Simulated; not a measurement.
# C7H10N2: results and run times by method

C7H10N2 has 19 atoms, and is taken here with a charge of −1 and with spin multiplicity 2. A run at the MP2/ANO-RCC-VTZP level (410 basis functions) finished in 38 s, on one NVIDIA H100 GPU and 2 threads of an AMD EPYC 7R13 (Zen 3).

Neighbour distances include: N–N 1.39 Å, C–N 1.38 to 1.44 Å, C–C 1.38 to 1.40 Å, N–H 1.01 to 1.02 Å. Single points, computed with an electronic-structure code. Settings: unrestricted. Hardware for each run: one NVIDIA H100 GPU and 2 threads of an AMD EPYC 7R13 (Zen 3).

| Method | Basis | Energy (hartree) | Correlation energy (hartree) | Wall time | Notes |
| --- | --- | --- | --- | --- | --- |
| PBE-QIDH | cc-pVTZ (410 functions) | −381.78081 | – | 25 s | 9 frozen orbitals; also forces |
| MP2 | ANO-RCC-VTZP (410 functions) | −381.70099 | −1.68729 | 38 s | no frozen orbitals |

No ratio is drawn from the two times, since the runs differ in settings. ⟨S²⟩ of the unrestricted determinant reaches 1.00, against 0.75 for a pure spin state.

The MP2/ANO-RCC-VTZP run was launched with `dft run in.yaml --threads 2 --pin off --events-out ev --progress --plain --max-ram 22528MiB --backend cuda --devices 0, --max-vram 18GiB`.

Each time is the wall time of a single run on a shared host, where other jobs can slow it. Other jobs may have used the GPU too. The program was a development build of December 2026, and later builds may differ in speed. Unless noted, its times include a search for a lower state from other starts. Results belong to these settings; their convergence is not shown here.
